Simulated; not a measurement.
# The cost of calculations on C6H12HfO6

C6H12HfO6 has 25 atoms, and is taken here as neutral and with spin multiplicity 1. A run at the CCSD(T)/def2-SVP level (260 basis functions) took 17 s, on one NVIDIA H100 GPU and 2 threads of an AMD EPYC 7R13 (Zen 3), building on an earlier run. Every run below took under a minute.

Neighbour distances include: Hf–O 1.93 to 2.29 Å, Hf–C 2.59 to 2.60 Å, C–O 1.26 to 1.39 Å, C–C 1.49 Å. Single points, run with an electronic-structure code. Settings: no search from other starts; core potential; started from an earlier run. Each one ran with one NVIDIA H100 GPU and 2 threads of an AMD EPYC 7R13 (Zen 3).

| Method | Basis | Energy (hartree) | Correlation energy (hartree) | HOMO–LUMO gap (eV) | Dipole (D) | Wall time | Notes |
| --- | --- | --- | --- | --- | --- | --- | --- |
| PBE-D4 | def2-SVP (260 functions) | −734.30012 | – | 4.67 | – | 2.0 s |  |
| r²SCAN-D4 | def2-TZVP (484 functions) | −735.51650 | – | 5.23 | 0.71 | 6.0 s | density fitting; also forces |
| PBE0-D4 | def2-SVP (260 functions) | −734.28181 | – | 7.18 | – | 2.4 s |  |
| B2PLYP | def2-TZVP (484 functions) | −735.22034 | – | – | – | 4.7 s | 12 frozen orbitals; density fitting |
| MP2 | def2-TZVP (484 functions) | −734.13423 | −2.65974 | – | – | 6.0 s | 12 frozen orbitals |
| RPA@PBE | def2-TZVP (484 functions) | −735.41131 | −4.12017 | – | – | 7.5 s | 12 frozen orbitals |
| CCSD(T) | def2-SVP (260 functions) | −732.94301 | −2.28452 | – | – | 17 s | 12 frozen orbitals |

No ratio to PBE-D4/def2-SVP is drawn for the higher levels, because of different settings or a start from an earlier run.

The CCSD(T)/def2-SVP run was launched with `dft run in.yaml --threads 2 --pin off --events-out ev --progress --plain --max-ram 22528MiB --backend cuda --devices 0, --max-vram 18GiB`.

Times are wall-clock times, each measured once on a host shared with other jobs, which makes it rough. Other jobs may have used the GPU too. The times of the program are those of a development build of December 2026. Results belong to these settings; their convergence is not shown here.
